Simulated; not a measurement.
# Timings for SiP2O7: PBE and r²SCAN

The system is a crystal of composition SiP2O7. A run at the r²SCAN level (20 atoms, 5×3×4 k mesh) needed 56 s, on 1 thread of an Arm Neoverse V2. Every run below took under a minute.

Cell: 20 atoms, space group P2_1/c, edges of 4.345, 7.235 and 6.356 Å, angles of 90°, 103.7° and 90°, 9.71 Å³ per atom. Single points with forces, stress, populations and field gradients, computed with an electronic-structure code. Settings: a 5×3×4 k mesh; no spin polarisation. Each run used 1 thread of an Arm Neoverse V2.

| Method | Basis | Gap (eV) | Pressure (GPa) | Largest force (eV/Å) | Wall time | Notes |
| --- | --- | --- | --- | --- | --- | --- |
| PBE | PAW, 550 eV | 4.99 | 1.1 | 0.109 | 41 s |  |
| r²SCAN | PAW, 500 eV | 5.84 | −7.2 | 0.399 | 56 s | also fields on a grid |

No ratio is drawn from the two times, since the runs differ in settings.

The r²SCAN run was launched with `dft run input.yaml --threads 1 --pin off --max-ram 2560MiB --backend cpu --events-out ev --progress --plain --runs-dir out`.

Each time is the wall time of a single run on a shared host, where other jobs can slow it. The program was a development build of December 2026, and later builds may differ in speed. Gaps are read on the k mesh, which can miss the band edges. Results belong to these settings; their convergence is not shown here.
